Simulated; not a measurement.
# LiW4Se8 at 2 levels of theory: results, times and hardware

The system is a crystal of composition LiW4Se8. A run at the r²SCAN level (13 atoms, 6×6×2 k mesh) needed 32 s, on 2 threads of an Intel Xeon Platinum 8581C (Emerald Rapids). Every run below took under five minutes.

Cell: 13 atoms, space group P2/m, edges of 6.630, 3.315 and 13.711 Å, angles of 90°, 90° and 120°, 20.08 Å³ per atom. Single point with forces and stress, run with an electronic-structure code. Settings: plane waves to 500 eV with PAW; a 6×6×2 k mesh; no spin polarisation. r²SCAN took 32 s on 2 threads of an Intel Xeon Platinum 8581C (Emerald Rapids). Result: no gap, pressure 2.1 GPa, largest force 0.271 eV/Å.

Another cell: 13 atoms, space group P2/m, edges of 6.558, 3.279 and 12.873 Å, angles of 90°, 90° and 120°, 18.44 Å³ per atom. Single point with forces, stress and populations, run with an electronic-structure code. Settings: plane waves to 420 eV with PAW; a 6×6×2 k mesh; spin-polarised. PBE-D3(BJ) took 60 s on 2 threads of an Arm Neoverse V1. Result: no gap, pressure 2.5 GPa, largest force 0.347 eV/Å.

The r²SCAN run was launched with `dft run input.yaml --threads 2 --pin off --max-ram 5120MiB --backend cpu --events-out ev --progress --plain --runs-dir out`.

Each time is the wall time of a single run on a host shared with other jobs, which makes it rough. The times of the program are those of a development build of December 2026. The results hold for the settings shown, and need not be converged.
